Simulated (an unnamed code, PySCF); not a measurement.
# How long does CCSD(T) take for C2H7BO3?

C2H7BO3 (SMILES COB(O)OC) has 13 atoms, and is taken here as neutral and with spin multiplicity 1. A run at the CCSD(T)/def2-TZVPP level (284 basis functions) finished in 4.8 s in the unnamed code, on one NVIDIA H100 GPU and 2 threads of an AMD EPYC 7R13 (Zen 3).

Neighbour distances: C–O 1.41 Å, B–O 1.36 to 1.37 Å, O–H 0.96 Å, C–H 1.09 Å. Single points, computed with the unnamed code. Each run used one NVIDIA H100 GPU and 2 threads of an AMD EPYC 7R13 (Zen 3).

| Method | Basis | Energy (hartree) | Correlation energy (hartree) | HOMO–LUMO gap (eV) | Dipole (D) | Wall time | Notes |
| --- | --- | --- | --- | --- | --- | --- | --- |
| PBE-D4 | def2-TZVPP (284 functions) | −330.83963 | – | 6.66 | 0.22 | 3.2 s | also forces |
| r²SCAN-D4 | def2-TZVPP (284 functions) | −331.05233 | – | 7.68 | 0.23 | 4.4 s | also forces |
| B3LYP-D4 | def2-TZVPP (284 functions) | −331.25253 | – | 8.48 | 0.25 | 3.7 s | also forces |
| PBE0-D4 | def2-TZVPP (284 functions) | −330.85890 | – | 9.08 | – | 5.0 s |  |
| ωB97X-V | def2-TZVPP (284 functions) | −331.12224 | – | 13.36 | – | 4.4 s |  |
| B2PLYP | def2-TZVPP (284 functions) | −330.98493 | – | – | – | 3.6 s | 6 frozen orbitals |
| MP2 | def2-QZVPP (552 functions) | −330.62966 | −1.23703 | – | – | 3.9 s | 6 frozen orbitals |
| CCSD(T) | def2-TZVPP (284 functions) | −330.60466 | −1.22797 | – | – | 4.8 s | 6 frozen orbitals |

No ratio to PBE-D4/def2-TZVPP is drawn for the higher levels, because of different settings or a GPU on a shared host.

Neighbour distances: C–O 1.41 Å, B–O 1.36 to 1.37 Å, O–H 0.96 Å, C–H 1.09 Å. Single points, computed with the unnamed code. Settings: def2-TZVPP (284 functions). Each one ran with 4 threads of an Intel Xeon 6975P-C (Granite Rapids).

| Method | Energy (hartree) | Correlation energy (hartree) | HOMO–LUMO gap (eV) | Wall time | Notes |
| --- | --- | --- | --- | --- | --- |
| BLYP-D4 | −331.15056 | – | 6.52 | 1.2 s |  |
| RPA@PBE | −331.13405 | −1.82415 | – | 3.8 s | 6 frozen orbitals |

On like hardware and at like settings, RPA@PBE took about 3.1 times as long as BLYP-D4.

Another geometry was used too. Neighbour distances: C–O 1.40 Å, B–O 1.36 Å, O–H 0.96 Å, C–H 1.10 Å. NMR calculations, computed with PySCF 2.14.0 (with in-house routines). Settings: pcSseg-1 (137 functions); density fitting. Each one ran with 1 thread of an Arm Neoverse N1.

| Method | Mean C shielding (ppm) | Mean H shielding (ppm) | HOMO–LUMO gap (eV) |
| --- | --- | --- | --- |
| PBE | 126.5 | 27.66 | 7.12 |
| B3LYP | 126.3 | 27.88 | 9.02 |

The CCSD(T)/def2-TZVPP run was launched with `dft run in.yaml --threads 2 --pin off --events-out ev --progress --plain --max-ram 32768MiB --backend cuda --devices 0, --max-vram 18GiB`.

Times are wall-clock times, each measured once on a host shared with other jobs, which makes it rough. Other jobs may have used the GPU too. The times of the unnamed code are those of a development build of December 2026. Unless noted, its times include a search for a lower state from other starts. The results hold for the settings shown, and need not be converged.
